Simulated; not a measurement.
The cost of calculations on GeSi2H2Cl6

GeSi2H2Cl6 (SMILES Cl[Si](Cl)(Cl)[GeH2][Si](Cl)(Cl)Cl) has 11 atoms, and is taken here as neutral and with spin multiplicity 1. A run at the CCSD(T)/def2-TZVPP level (412 basis functions) took 36 s, on one NVIDIA H100 GPU and 4 threads of an AMD EPYC 7R13 (Zen 3). Every run below took under a minute.

Neighbour distances: Ge–Si 2.37 Å, Si–Cl 2.04 Å, Ge–H 1.53 Å. Single points, computed with an electronic-structure code. Hardware for each run: one NVIDIA H100 GPU and 4 threads of an AMD EPYC 7R13 (Zen 3).

Method      Basis                       Energy (hartree)  Correlation energy (hartree)  HOMO–LUMO gap (eV)  Dipole (D)  Wall time  Notes
BLYP-D4     def2-TZVPP (412 functions)  −5418.90576       –                             5.25                –           3.0 s
revPBE-D4   def2-TZVPP (412 functions)  −5418.09416       –                             5.28                –           3.5 s
B97M-V      def2-TZVPP (412 functions)  −5417.60085       –                             5.87                –           5.5 s
r²SCAN-D4   def2-TZVPP (412 functions)  −5418.61641       –                             5.75                1.14        4.0 s      also forces
HSE06-D4    def2-TZVPP (412 functions)  −5417.39894       –                             6.43                –           4.8 s
PBE0-D4     def2-TZVPP (412 functions)  −5417.45784       –                             7.18                –           3.4 s
r²SCAN0-D4  def2-TZVPP (412 functions)  −5418.57222       –                             7.48                –           4.2 s
B2PLYP      def2-TZVPP (412 functions)  −5417.45399       –                             –                   –           6.0 s      49 frozen orbitals
MP2         def2-QZVPP (709 functions)  −5413.98595       −2.01623                      –                   –           8.5 s      49 frozen orbitals
RPA@PBE     def2-TZVPP (412 functions)  −5414.32057       −2.61805                      –                   –           4.3 s      49 frozen orbitals
CCSD(T)     def2-TZVPP (412 functions)  −5413.62316       −1.78860                      –                   –           36 s       49 frozen orbitals

No ratio to BLYP-D4/def2-TZVPP is drawn for the higher levels, because of different settings or a GPU on a shared host.

The CCSD(T)/def2-TZVPP run was launched with:
    dft run in.yaml --threads 4 --pin off --events-out ev --progress --plain --max-ram 46080MiB --backend cuda --devices 0, --max-vram 37GiB

Each time is the wall time of a single run on a host shared with other jobs, which makes it rough. Other jobs may have used the GPU too. The times of the program are those of a development build of December 2026. Unless noted, its times include a search for a lower state from other starts. Results belong to these settings; their convergence is not shown here.
